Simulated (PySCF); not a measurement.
# C3H4KO2 at 4 levels of theory: results, times and hardware

C3H4KO2 has 10 atoms, and is taken here with a charge of +1 and with spin multiplicity 1. A run at the PBE0-D3(BJ)/def2-TZVP level (212 basis functions) needed 11 s in PySCF, on 1 thread of an Intel Xeon Platinum 8375C (Ice Lake).

Neighbour distances: K–O 2.62 Å, C–O 1.21 Å, C–C 1.50 Å, C–H 1.11 to 1.12 Å. Single points, run with PySCF 2.14.0 (with in-house routines). Settings: def2-TZVP (212 functions); density fitting. Hardware for each run: 1 thread of an Intel Xeon Platinum 8375C (Ice Lake).

| Method | Energy (hartree) | HOMO–LUMO gap (eV) | Wall time |
| --- | --- | --- | --- |
| PBE-D3(BJ) | −866.52517 | 3.28 | 28 s |
| B97-2 | −867.01274 | 5.74 | 15 s |
| BHandHLYP | −866.90989 | 8.95 | 11 s |
| PBE0-D3(BJ) | −866.57886 | 6.08 | 11 s |

With matching settings and hardware, PBE0-D3(BJ) took about 0.39 times as long as PBE-D3(BJ). A ratio under one can come from fewer iterations or a quieter host.

Each time is the wall time of a single run on a host shared with other jobs, which makes it rough. The results hold for the settings shown, and need not be converged.
